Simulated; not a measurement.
GaNSO: results and run times by method

GaNSO (SMILES N#S[O][Ga]) has 4 atoms, and is taken here as neutral and with spin multiplicity 1. A run at the CCSD(T)/def2-TZVPP level (152 basis functions) took 1.7 min, on 1 thread of an Intel Xeon at 2.5 GHz (Skylake/Cascade Lake). Every run below took under five minutes.

Neighbour distances: Ga–O 1.87 Å, S–O 1.64 Å, N–S 1.47 Å. Single points, run with an electronic-structure code. Each one ran with 1 thread of an Intel Xeon at 2.5 GHz (Skylake/Cascade Lake).

Method   Basis                       Energy (hartree)  Correlation energy (hartree)  HOMO–LUMO gap (eV)  Dipole (D)  Wall time  Notes
PBE0     def2-TZVPD (177 functions)  −2452.53728       –                             4.70                3.45        14 s       also forces
CCSD(T)  def2-TZVPP (152 functions)  −2450.97813       −0.85314                      –                   –           1.7 min    16 frozen orbitals

No ratio is drawn from the two times, since the runs differ in settings.

Another geometry was used too. Neighbour distances: Ga–O 1.80 Å, S–O 1.67 Å, N–S 1.43 Å. Single point, run with an electronic-structure code. Settings: def2-SVP (78 functions); no search from other starts. r²SCAN-D4 took 3.3 s on 1 thread of an Intel Xeon at 2.5 GHz (Skylake/Cascade Lake). Result: energy −2452.40616 hartree.

The CCSD(T)/def2-TZVPP run was launched with:
    dft run input.yaml --threads 1 --pin off --max-ram 2610MiB --events-out events.jsonl --progress --plain --runs-dir runs

Each time is the wall time of a single run on a shared host, where other jobs can slow it. The times of the program are those of a development build of December 2026. Unless noted, its times include a search for a lower state from other starts. The results hold for the settings shown, and need not be converged.
